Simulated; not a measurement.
# How long does CCSD(T) take for C4H10Cd?

C4H10Cd (SMILES [CH3][Cd][CH](C)C) has 15 atoms, and is taken here as neutral and with spin multiplicity 1. A run at the CCSD(T)/def2-TZVPP level (320 basis functions) needed 8.1 s, on one NVIDIA H100 GPU and 2 threads of an AMD EPYC 7R13 (Zen 3). Every run below took under ten seconds.

Neighbour distances: Cd–C 2.12 to 2.14 Å, C–C 1.52 Å, C–H 1.09 to 1.10 Å. Single points, run with an electronic-structure code. Settings: core potential. Each run used one NVIDIA H100 GPU and 2 threads of an AMD EPYC 7R13 (Zen 3).

| Method | Basis | Energy (hartree) | Correlation energy (hartree) | HOMO–LUMO gap (eV) | Dipole (D) | Wall time | Notes |
| --- | --- | --- | --- | --- | --- | --- | --- |
| LDA | def2-TZVPP (320 functions) | −324.43168 | – | 4.35 | – | 2.3 s |  |
| revPBE-D4 | def2-TZVPP (320 functions) | −326.28171 | – | 4.43 | – | 1.8 s |  |
| B97M-V | def2-TZVPP (320 functions) | −326.24359 | – | 4.56 | – | 2.5 s |  |
| r²SCAN-D4 | def2-TZVPP (320 functions) | −326.20396 | – | 4.88 | 0.18 | 2.7 s | also forces |
| CAM-B3LYP-D4 | def2-TZVPP (320 functions) | −326.12526 | – | 8.07 | – | 2.3 s |  |
| HSE06-D4 | def2-TZVPP (320 functions) | −326.03527 | – | 5.36 | – | 2.3 s |  |
| PBE0-D4 | def2-TZVPP (320 functions) | −326.04737 | – | 6.10 | – | 1.8 s |  |
| PBE-QIDH | def2-TZVPP (320 functions) | −325.97421 | – | – | – | 2.9 s | 4 frozen orbitals |
| MP2 | def2-QZVPP (616 functions) | −325.76628 | −1.58055 | – | – | 4.7 s | 4 frozen orbitals |
| RPA@PBE | def2-TZVPP (320 functions) | −326.30597 | −2.18877 | – | – | 3.9 s | 4 frozen orbitals |
| CCSD(T) | def2-TZVPP (320 functions) | −325.69172 | −1.51636 | – | – | 8.1 s | 4 frozen orbitals |

No ratio to LDA/def2-TZVPP is drawn for the higher levels, because of different settings or a GPU on a shared host.

The CCSD(T)/def2-TZVPP run was launched with `dft run in.yaml --threads 2 --pin off --events-out ev --progress --plain --max-ram 22528MiB --backend cuda --devices 0, --max-vram 18GiB`.

Each time is the wall time of a single run on a shared host, where other jobs can slow it. Other jobs may have used the GPU too. The program was a development build of December 2026, and later builds may differ in speed. Unless noted, its times include a search for a lower state from other starts. Results belong to these settings; their convergence is not shown here.
